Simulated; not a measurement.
The cost of calculations on BSi

BSi has 2 atoms, and is taken here with a charge of −1 and with spin multiplicity 5, which need not be its ground state. A run at the CCSDT(Q)/aug-cc-pVDZ level (50 basis functions) finished in 88 s, on 1 thread of an Intel Xeon at 2.5 GHz. Every run below took under five minutes.

Neighbour distances: B–Si 1.85 Å. Single points, run with an electronic-structure code. Each run used 1 thread of an Intel Xeon at 2.5 GHz.

Method         Basis                       Energy (hartree)  Correlation energy (hartree)  Wall time  Notes
PBE            aug-cc-pVDZ (50 functions)  −313.95236        –                             11 s       unrestricted
r²SCAN         aug-cc-pVDZ (50 functions)  −314.09807        –                             17 s       unrestricted
HF             aug-cc-pVDZ (50 functions)  −313.44327        –                             12 s       unrestricted
B3LYP          aug-cc-pVDZ (50 functions)  −314.15601        –                             12 s       unrestricted
PBE0           aug-cc-pVDZ (50 functions)  −313.98246        –                             7.5 s      unrestricted
ωB97M-V        aug-cc-pVDZ (50 functions)  −314.10240        –                             26 s       unrestricted
B2PLYP         aug-cc-pVDZ (50 functions)  −313.97723        –                             11 s       6 frozen orbitals; unrestricted
MP2            def2-SVPD (44 functions)    −313.43017        −0.11150                      2.0 s      6 frozen orbitals; unrestricted; also forces
RPA@PBE        aug-cc-pVDZ (50 functions)  −313.68276        −0.25701                      16 s       6 frozen orbitals; unrestricted
MRCISD+Q(8,6)  def2-SVP (32 functions)     −313.44611        –                             3.5 s      frozen core; restricted open-shell
CCSD(T)        aug-cc-pVDZ (50 functions)  −313.59596        −0.15269                      32 s       6 frozen orbitals; unrestricted
CCSDT(Q)       aug-cc-pVDZ (50 functions)  −313.59835        −0.15509                      88 s       6 frozen orbitals; unrestricted

No ratio to PBE/aug-cc-pVDZ is drawn for the higher levels, because of different settings or searches for a lower state. The highest filled level lies above zero in at least one run, where the extra charge is then held only by the finite basis. CCSDT(Q)/aug-cc-pVDZ lies 2.39 millihartree below CCSD(T)/aug-cc-pVDZ. The T1 diagnostic reaches 0.052, so coupled cluster is less dependable here than usual. A busy host probably lengthened the run of HF/aug-cc-pVDZ.

The CCSDT(Q)/aug-cc-pVDZ run was launched with:
    dft run in.yaml --threads 1 --pin off --events-out ev --progress --plain --max-ram 2393MiB

Each time is the wall time of a single run on a shared host, where other jobs can slow it. The program was a development build of December 2026, and later builds may differ in speed. Unless noted, its times include a search for a lower state from other starts. Results belong to these settings; their convergence is not shown here.
